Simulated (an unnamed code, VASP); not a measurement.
# How long does HSE06 take for Li2SrSnS4?

The system is a crystal of composition Li2SrSnS4. A run at the HSE06 level (8 atoms, 4×4×4 k mesh) finished in 44 s in the unnamed code, on one NVIDIA H100 GPU and 2 threads of an AMD EPYC 7R13 (Zen 3).

Cell: 8 atoms, space group I-42m, edges of 6.201 Å, angles of 114.8°, 114.8° and 99.3°, 22.42 Å³ per atom. Single points with forces and stress, run with the unnamed code. Settings: no spin polarisation.

| Method | Basis | k mesh | Gap (eV) | Pressure (GPa) | Largest force (eV/Å) | Wall time | Hardware | Notes |
| --- | --- | --- | --- | --- | --- | --- | --- | --- |
| PBE | PAW, 420 eV | 6×6×6 | 2.56 | 1.0 | 0.243 | 13 s | 2 threads, Arm Neoverse V1 | also bands on a path |
| r²SCAN | PAW, 500 eV | 4×4×4 | 2.98 | 0.0 | 0.006 | 8.5 s | 2 threads, Arm Neoverse V1 |  |
| HSE06 | PAW, 420 eV | 4×4×4 | 3.64 | −0.3 | 0.081 | 44 s | 1 × NVIDIA H100 + 2 threads, AMD EPYC 7R13 (Zen 3) | also bands on a path |
| PBE0 | PAW, 420 eV | 4×4×4 | 4.34 | −0.4 | 0.099 | 44 s | 1 × NVIDIA H100 + 2 threads, AMD EPYC 7R13 (Zen 3) | also bands on a path |

No ratio to PBE is drawn for r²SCAN, HSE06 or PBE0, since the runs differ in hardware or settings. A busy host probably lengthened the run of PBE0.

Starting cell: 8 atoms, space group I-42m, edges of 6.236 Å, angles of 115°, 115° and 98.9°, 22.76 Å³ per atom. Relaxation of cell and atoms, computed with VASP 6.6.1. Settings: plane waves to 600 eV with PAW (Li_sv, S, Sn_d, Sr_sv); a 6×6×6 k mesh; no spin polarisation; r²SCAN with 1 MPI rank on an Intel Xeon. Result: relaxed volume 22.40 Å³/atom, gap 2.99 eV.

r²SCAN includes a first step with PBE.

Each step of the r²SCAN (VASP) run was launched with `mpirun -np 1 vasp_std > vasp.out`.

Each time is the wall time of a single run on a shared host, where other jobs can slow it. Other jobs may have used the GPU too. The unnamed code was a development build of December 2026, and later builds may differ in speed. Gaps are read on the k mesh, which can miss the band edges. The results hold for the settings shown, and need not be converged.
